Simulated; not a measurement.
# GaSiH2OClF2: results and run times by method

GaSiH2OClF2 has 8 atoms, and is taken here as neutral and with spin multiplicity 1. A run at the r²SCAN-D4/def2-SVP level (120 basis functions) took 3.3 s, on 2 threads of an Arm Neoverse V2. Every run below took under ten seconds.

Neighbour distances include: Ga–Cl 2.07 Å, Ga–Si 2.90 Å, Ga–F 1.90 Å, Ga–O 2.12 Å. Single points, run with an electronic-structure code. Each run used 2 threads of an Arm Neoverse V2.

| Method | Basis | Energy (hartree) | HOMO–LUMO gap (eV) | Wall time | Notes |
| --- | --- | --- | --- | --- | --- |
| r²SCAN-D4 | def2-SVP (120 functions) | −2949.98550 | 5.76 | 3.3 s | no search from other starts |
| HF | STO-3G (53 functions) | −2912.24284 | – | 0.38 s |  |

No ratio is drawn from the two times, since the runs differ in settings.

The r²SCAN-D4/def2-SVP run was launched with `dft run input.yaml --threads 2 --pin off --max-ram 4350MiB --events-out events.jsonl --progress --plain --runs-dir runs`.

Times are wall-clock times, each measured once on a host shared with other jobs, which makes it rough. The times of the program are those of a development build of December 2026. Unless noted, its times include a search for a lower state from other starts. Results belong to these settings; their convergence is not shown here.
